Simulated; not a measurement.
# What PBE and HSE06 cost for In4BiAs3

The system is a crystal of composition In4BiAs3. A run at the HSE06 level (8 atoms, 4×4×4 k mesh) finished in 2.0 min, on one NVIDIA H100 GPU and 2 threads of an AMD EPYC 7R13 (Zen 3). Every run below took under five minutes.

Cell: 8 atoms, space group I-42m, edges of 7.670 Å, angles of 131.7°, 131.7° and 70.6°, 30.77 Å³ per atom. Single points with forces, stress and bands on a path, run with an electronic-structure code. Settings: no spin polarisation.

| Method | Basis | k mesh | Gap (eV) | Pressure (GPa) | Largest force (eV/Å) | Wall time | Hardware | Notes |
| --- | --- | --- | --- | --- | --- | --- | --- | --- |
| PBE | PAW, 420 eV | 6×6×6 | none | 1.8 | 0.024 | 44 s | 2 threads, AMD EPYC 7R13 (Zen 3) | also fields on a grid |
| r²SCAN | PAW, 500 eV | 6×6×6 | none | 0.0 | 0.002 | 40 s | 2 threads, AMD EPYC 7R13 (Zen 3) |  |
| HSE06 | PAW, 420 eV | 4×4×4 | none | −0.1 | 0.026 | 2.0 min | 1 × NVIDIA H100 + 2 threads, AMD EPYC 7R13 (Zen 3) | also fields on a grid |

No ratio to PBE is drawn for r²SCAN or HSE06, since the runs differ in hardware or settings.

Starting cell: 8 atoms, space group I-42m, edges of 7.770 Å, angles of 131.7°, 131.7° and 70.7°, 31.99 Å³ per atom. Relaxation of cell and atoms, run with an electronic-structure code. Settings: plane waves to 500 eV with PAW; a 6×6×6 k mesh; no spin polarisation. r²SCAN took 2.4 min on 2 threads of an AMD EPYC 7R13 (Zen 3). Result: relaxed volume 30.77 Å³/atom, no gap.

The r²SCAN (relaxation) run was launched with `dft run input.yaml --threads 2 --pin off --max-ram 29491MiB --backend cpu --events-out ev --progress --plain --runs-dir out`.

Times are wall-clock times, each measured once on a host shared with other jobs, which makes it rough. Other jobs may have used the GPU too. The program was a development build of December 2026, and later builds may differ in speed. The results hold for the settings shown, and need not be converged.
